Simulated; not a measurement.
# How long does CCSD(T) take for SiH3Se3Cl?

SiH3Se3Cl (SMILES Cl[SiH]([SeH])[Se][SeH]) has 8 atoms, and is taken here as neutral and with spin multiplicity 1. A run at the CCSD(T)/def2-SVP level (147 basis functions) finished in 47 s, on 2 threads of an Arm Neoverse V2. Every run below took under a minute.

Neighbour distances include: Se–Se 2.35 Å, Si–Se 2.27 Å, Si–Cl 2.07 Å, Se–H 1.47 Å. Single points, run with an electronic-structure code. Each one ran with 2 threads of an Arm Neoverse V2.

| Method | Basis | Energy (hartree) | Correlation energy (hartree) | Wall time | Notes |
| --- | --- | --- | --- | --- | --- |
| MP2 | def2-TZVPP (270 functions) | −7950.98416 | −1.12419 | 13 s | 37 frozen orbitals |
| CCSD(T) | def2-SVP (147 functions) | −7949.68924 | −0.99016 | 47 s | 37 frozen orbitals |

No ratio is drawn from the two times, since the runs differ in settings.

Another geometry was used too. Neighbour distances include: Se–Se 2.29 Å, Si–Se 2.29 to 2.33 Å, Si–Cl 2.01 Å, Se–H 1.44 to 1.45 Å. Single point, run with an electronic-structure code. Settings: def2-SVP (147 functions); no search from other starts. r²SCAN-D4 took 2.1 s on 2 threads of an Intel Xeon Platinum 8488C (Sapphire Rapids). Result: energy −7955.09414 hartree, HOMO–LUMO gap 3.71 eV.

The CCSD(T)/def2-SVP run was launched with `dft run input.yaml --threads 2 --pin off --max-ram 6090MiB --events-out events.jsonl --progress --plain --runs-dir runs`.

Times are wall-clock times, each measured once on a shared host, where other jobs can slow it. The times of the program are those of a development build of December 2026. Unless noted, its times include a search for a lower state from other starts. Results belong to these settings; their convergence is not shown here.
